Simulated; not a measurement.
# CaAl2SiO6 at 2 levels of theory: results, times and hardware

The system is a periodic cell of composition CaAl2SiO6. A run at the r²SCAN level (40 atoms, 4×3×3 k mesh) took 3.5 min, on 1 thread of an Arm Neoverse V2. Every run below took under five minutes.

Cell: 40 atoms, space group P2/c, edges of 5.334, 8.751 and 9.697 Å, angles of 90°, 105.4° and 90°, 10.91 Å³ per atom. Single points with forces, stress, populations and field gradients, run with an electronic-structure code. Settings: a 4×3×3 k mesh; no spin polarisation. Each one ran with 1 thread of an Arm Neoverse V2.

| Method | Basis | Gap (eV) | Pressure (GPa) | Largest force (eV/Å) | Wall time |
| --- | --- | --- | --- | --- | --- |
| PBE | PAW, 420 eV | 4.62 | −0.2 | 0.076 | 2.0 min |
| r²SCAN | PAW, 500 eV | 5.33 | −5.8 | 0.389 | 3.5 min |

No ratio is drawn from the two times, since the runs differ in settings.

The r²SCAN run was launched with `dft run input.yaml --threads 1 --pin off --max-ram 3072MiB --backend cpu --events-out ev --progress --plain --runs-dir out`.

Times are wall-clock times, each measured once on a shared host, where other jobs can slow it. The times of the program are those of a development build of December 2026. Gaps are read on the k mesh, which can miss the band edges. Results belong to these settings; their convergence is not shown here.
